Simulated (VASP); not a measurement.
# V2S4: results and run times by method

The system is a slab of composition V2S4. A run at the r²SCAN level (6 atoms, 7×7×1 k mesh) needed 10 min in VASP, with 1 MPI rank on an Intel Xeon Platinum 8488C (Sapphire Rapids).

Cell: 6 atoms, edges of 3.269, 3.269 and 23.987 Å, angles of 90°, 90° and 120°. Single points with forces, stress and populations, computed with VASP 6.6.1. Settings: plane waves to 520 eV with PAW (S, V_sv); spin-polarised.
- PBE (9×9×1 mesh): 3.6 min with 1 MPI rank on an AMD EPYC 9R45 (Zen 5); no gap, largest force 0.213 eV/Å, net moment 1.39 μB
- r²SCAN (7×7×1 mesh): 10 min with 1 MPI rank on an Intel Xeon Platinum 8488C (Sapphire Rapids); gap 0.19 eV, largest force 0.046 eV/Å, net moment 2.00 μB

No ratio is drawn from the two times, since the runs differ in hardware and settings.

The r²SCAN run was launched with `mpirun -np 1 vasp_std > vasp.out`.

Times are wall-clock times, each measured once on a host shared with other jobs, which makes it rough. Gaps lie between the cell's highest filled and lowest empty level on the k mesh. The results hold for the settings shown, and need not be converged.
